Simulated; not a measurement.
# Cu8Al2: results and run times by method

Cu8Al2 has 10 atoms, and is taken here as neutral and with spin multiplicity 1. A run at the MP2/def2-SVP level (284 basis functions) took 51 s, on 6 threads of an Intel Xeon at 2.5 GHz, building on an earlier run.

Neighbour distances: Cu–Cu 2.38 to 2.48 Å, Cu–Al 2.37 to 3.05 Å. Single points, run with an electronic-structure code. Settings: no search from other starts. Hardware for each run: 6 threads of an Intel Xeon at 2.5 GHz.

| Method | Basis | Energy (hartree) | Correlation energy (hartree) | HOMO–LUMO gap (eV) | Dipole (D) | Wall time | Notes |
| --- | --- | --- | --- | --- | --- | --- | --- |
| PBE-D4 | def2-SVP (284 functions) | −13605.12204 | – | 1.10 | 1.43 | 18 s | started from an earlier run; also forces |
| r²SCAN-D4 | def2-SVP (284 functions) | −13607.19038 | – | 1.24 | – | 36 s | started from an earlier run |
| HF | STO-3G (162 functions) | −13441.16374 | – | 3.86 | – | 85 s |  |
| PBE0-D4 | def2-SVP (284 functions) | −13605.11613 | – | 2.27 | – | 44 s | started from an earlier run |
| MP2 | def2-SVP (284 functions) | −13596.21267 | −2.89722 | – | – | 51 s | 82 frozen orbitals; started from an earlier run |

No ratio to PBE-D4/def2-SVP is drawn for r²SCAN-D4/def2-SVP, PBE0-D4/def2-SVP or MP2/def2-SVP, since the runs differ in settings.

The MP2/def2-SVP run was launched with `dft run in.yaml --threads 6 --pin off --events-out ev --progress --plain --max-ram 7833MiB`.

Times are wall-clock times, each measured once on a shared host, where other jobs can slow it. The program was a development build of December 2026, and later builds may differ in speed. The results hold for the settings shown, and need not be converged.
